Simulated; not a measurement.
# How long does CCSD(T) take for CH3NaSeSi?

CH3NaSeSi has 7 atoms, and is taken here as neutral and with spin multiplicity 1. A run at the CCSD(T)/def2-SVP level (94 basis functions) needed 28 s, on 1 thread of an AMD EPYC (Zen 3). Every run below took under a minute.

Neighbour distances include: Si–Se 2.17 Å, Na–Se 2.80 Å, Na–Si 2.85 Å, Si–C 1.75 Å. Single points, run with an electronic-structure code. Each one ran with 1 thread of an AMD EPYC (Zen 3).
- PBE0 (def2-TZVPD, 199 functions; also forces): 36 s; energy −2892.76404 hartree, HOMO–LUMO gap 4.16 eV, dipole 6.26 D
- MP2 (def2-TZVPP, 195 functions; 16 frozen orbitals): 24 s; energy −2891.04233 hartree, correlation energy −0.73130 hartree
- CCSD(T) (def2-SVP, 94 functions; 16 frozen orbitals): 28 s; energy −2890.32219 hartree, correlation energy −0.51600 hartree

No ratio to PBE0/def2-TZVPD is drawn for MP2/def2-TZVPP or CCSD(T)/def2-SVP, since the runs differ in settings.

Another geometry was used too. Neighbour distances include: Si–Se 2.19 Å, Na–Se 2.75 Å, Na–Si 3.07 Å, Si–C 1.80 Å. Single point, run with an electronic-structure code. Settings: def2-SVP (94 functions); no search from other starts. r²SCAN-D4 took 7.8 s on 1 thread of an AMD EPYC (Zen 3). Result: energy −2892.72471 hartree.

The CCSD(T)/def2-SVP run was launched with `dft run input.yaml --threads 1 --pin off --max-ram 2610MiB --events-out events.jsonl --progress --plain --runs-dir runs`.

Times are wall-clock times, each measured once on a host shared with other jobs, which makes it rough. The program was a development build of December 2026, and later builds may differ in speed. Unless noted, its times include a search for a lower state from other starts. Results belong to these settings; their convergence is not shown here.
